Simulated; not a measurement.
# How long does PBE0 take for C10H10ClF13Si?

C10H10ClF13Si (SMILES C[Si](C)(Cl)CCC(F)(F)C(F)(F)C(F)(F)C(F)(F)C(F)(F)C(F)(F)F) has 35 atoms, and is taken here as neutral and with spin multiplicity 3, which need not be its ground state. A run at the PBE0-D4/def2-TZVP level (847 basis functions) needed 31 s, on one NVIDIA H100 GPU and 2 threads of an AMD EPYC 7R13 (Zen 3).

Neighbour distances include: Si–Cl 2.09 Å, Si–C 1.87 to 1.88 Å, C–F 1.33 to 1.36 Å, C–C 1.52 to 1.56 Å. Single points, computed with an electronic-structure code. Settings: def2-TZVP (847 functions); unrestricted; no search from other starts; density fitting. Hardware for each run: one NVIDIA H100 GPU and 2 threads of an AMD EPYC 7R13 (Zen 3).

| Method | Energy (hartree) | Wall time | Notes |
| --- | --- | --- | --- |
| PBE-D4 | −2433.31655 | 26 s | started from an earlier run |
| PBE0-D4 | −2433.37824 | 31 s |  |

No cost ratio is given, since the runs differ in settings. A busy host probably lengthened the runs of PBE-D4 and PBE0-D4.

The PBE0-D4 run was launched with `dft run in.yaml --threads 2 --pin off --events-out ev --progress --plain --max-ram 32768MiB --backend cuda --devices 0, --max-vram 18GiB`.

Times are wall-clock times, each measured once on a shared host, where other jobs can slow it. Other jobs may have used the GPU too. The times of the program are those of a development build of December 2026. The results hold for the settings shown, and need not be converged.
